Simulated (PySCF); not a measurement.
# C3H5O3 at 4 levels of theory: results, times and hardware

C3H5O3 (SMILES [OH+]=C1OCCO1) has 11 atoms, and is taken here with a charge of +1 and with spin multiplicity 1. A run at the PBE0-D3(BJ)/def2-TZVP level (216 basis functions) finished in 15 s in PySCF, on 1 thread of an Arm Neoverse N1. Every run below took under a minute.

Neighbour distances: C–O 1.27 to 1.46 Å, C–C 1.54 Å, O–H 0.98 Å, C–H 1.10 Å. Single points, computed with PySCF 2.14.0 (with in-house routines). Settings: density fitting.

| Method | Basis | Energy (hartree) | HOMO–LUMO gap (eV) | Wall time | Hardware | Notes |
| --- | --- | --- | --- | --- | --- | --- |
| r²SCAN-D3(BJ) | 6-311+G** (162 functions) | −342.72764 | 6.75 | 19 s | 1 thread, Arm Neoverse V2 | continuum solvent, diethylether |
| HF | def2-TZVP (216 functions) | −341.00665 | 17.20 | 4.9 s | 1 thread, Arm Neoverse N1 |  |
| B97-2 | def2-TZVP (216 functions) | −342.75085 | 8.61 | 16 s | 1 thread, Arm Neoverse N1 |  |
| PBE0-D3(BJ) | def2-TZVP (216 functions) | −342.50173 | 8.94 | 15 s | 1 thread, Arm Neoverse N1 |  |

With matching settings and hardware, PBE0-D3(BJ)/def2-TZVP took about 3.1 times as long as HF/def2-TZVP.

Times are wall-clock times, each measured once on a shared host, where other jobs can slow it. Results belong to these settings; their convergence is not shown here.
